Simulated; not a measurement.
# What PBE and CCSD(T) cost for Si2H2I

Si2H2I has 5 atoms, and is taken here with a charge of +1 and with spin multiplicity 1. A run at the CCSD(T)/def2-TZVPP level (162 basis functions) took 35 s, on 2 threads of an Arm Neoverse V2.

Neighbour distances: Si–I 2.57 Å, Si–Si 2.38 Å, Si–H 1.48 Å. Single points, computed with an electronic-structure code. Settings: def2-TZVPP (162 functions); core potential. Each run used 2 threads of an Arm Neoverse V2.

| Method | Energy (hartree) | Correlation energy (hartree) | HOMO–LUMO gap (eV) | Wall time | Notes |
| --- | --- | --- | --- | --- | --- |
| PBE-D4 | −877.31951 | – | – | 1.6 s |  |
| r²SCAN-D4 | −877.67775 | – | – | 3.5 s |  |
| B3LYP-D4 | −877.76159 | – | – | 2.6 s |  |
| PBE0-D4 | −877.39318 | – | 3.74 | 2.6 s |  |
| ωB97M-V | −877.55938 | – | – | 9.5 s |  |
| CCSD(T) | −876.15074 | −0.71911 | – | 35 s | 14 frozen orbitals |

On like hardware and at like settings, r²SCAN-D4 took about 2.1 times as long as PBE-D4, ωB97M-V about 5.8 times and CCSD(T) about 21 times.

The CCSD(T) run was launched with `dft run in.yaml --threads 2 --pin off --events-out ev --progress --plain --max-ram 4352MiB`.

Times are wall-clock times, each measured once on a host shared with other jobs, which makes it rough. The program was a development build of December 2026, and later builds may differ in speed. Unless noted, its times include a search for a lower state from other starts. Results belong to these settings; their convergence is not shown here.
